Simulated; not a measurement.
# What PBE and CCSD(T) cost for Y2O3

Y2O3 has 5 atoms, and is taken here with a charge of +1 and with spin multiplicity 2. A run at the CCSD(T)/def2-TZVP level (173 basis functions) finished in 16 min, on 4 threads of an Arm Neoverse V1, building on an earlier run.

Neighbour distances: Y–Y 2.88 Å, Y–O 2.04 to 2.10 Å. Single points, run with an electronic-structure code. Settings: def2-TZVP (173 functions); unrestricted; core potential. Each one ran with 4 threads of an Arm Neoverse V1.

| Method | Energy (hartree) | Correlation energy (hartree) | Wall time | Notes |
| --- | --- | --- | --- | --- |
| BLYP-D4 | −302.35407 | – | 5.5 s | no search from other starts; started from an earlier run |
| PBE-D4 | −302.21305 | – | 4.8 s | no search from other starts; started from an earlier run; also forces |
| r²SCAN-D4 | −302.35447 | – | 11 s | no search from other starts; started from an earlier run |
| HF | −300.45246 | – | 22 s | also forces |
| B3LYP-D4 | −302.43721 | – | 6.5 s | no search from other starts; started from an earlier run |
| PBE0-D4 | −302.15014 | – | 6.5 s | no search from other starts; started from an earlier run |
| r²SCAN0-D4 | −302.23997 | – | 12 s | no search from other starts; started from an earlier run |
| RPA@PBE | −302.09996 | −1.76146 | 8.0 s | 3 frozen orbitals; no search from other starts; started from an earlier run |
| CCSD(T) | −301.66411 | −1.21164 | 16 min | 3 frozen orbitals; no search from other starts; started from an earlier run |

No ratio to PBE-D4 is drawn for the higher levels, since the runs differ in settings.

The CCSD(T) run was launched with `dft run in.yaml --threads 4 --pin off --events-out ev --progress --plain --max-ram 4787MiB`.

Each time is the wall time of a single run on a shared host, where other jobs can slow it. The program was a development build of December 2026, and later builds may differ in speed. Unless noted, its times include a search for a lower state from other starts. The results hold for the settings shown, and need not be converged.
